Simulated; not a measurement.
# Al47O71F at 2 levels of theory: results, times and hardware

The system is a supercell of composition Al47O71F. A run at the HSE06 level (119 atoms, 1×1×1 shifted k mesh) finished in 53 s, on one NVIDIA GB200 GPU and 8 threads of an Arm Neoverse V2. Every run below took under a minute.

Cell: 119 atoms, edges of 9.548, 9.548 and 13.014 Å, angles of 90°, 90° and 120°, 8.63 Å³ per atom. Single point with forces, populations and analysis of states, run with an electronic-structure code. Settings: plane waves to 420 eV with PAW; a 1×1×1 shifted k mesh; spin-polarised; symmetry off. HSE06 took 53 s on one NVIDIA GB200 GPU and 8 threads of an Arm Neoverse V2. Result: gap 0.59 eV, largest force 1.120 eV/Å, net moment 2.00 μB.

At one k point in this cell, the results of HSE06 may be off. The forces show that the atoms are well away from equilibrium.

Starting cell: 119 atoms, edges of 9.548, 9.548 and 13.014 Å, angles of 90°, 90° and 120°, 8.63 Å³ per atom. Its atoms' positions may differ from those above. Relaxation of the atoms, computed with an electronic-structure code. Further output: populations. Settings: plane waves to 420 eV with PAW; a 1×1×1 shifted k mesh; spin-polarised; symmetry off. PBEsol took 15 s on one NVIDIA GB200 GPU and 8 threads of an Arm Neoverse V2. Result: gap 0.06 eV, net moment 2.00 μB.

The HSE06 run was launched with `dft run in.yaml --threads 8 --pin off --max-ram 118750MiB --runs-dir r --events-out ev --progress --plain --backend cuda --devices 0, --max-vram 170GiB`.

Each time is the wall time of a single run on a host shared with other jobs, which makes it rough. Other jobs may have used the GPU too. The times of the program are those of a development build of December 2026. With spin, its times can include a search for a lower state. Gaps lie between the cell's highest filled and lowest empty level on the k mesh. The 1×1×1 mesh is coarse, and a denser one would cost more. Results belong to these settings; their convergence is not shown here.
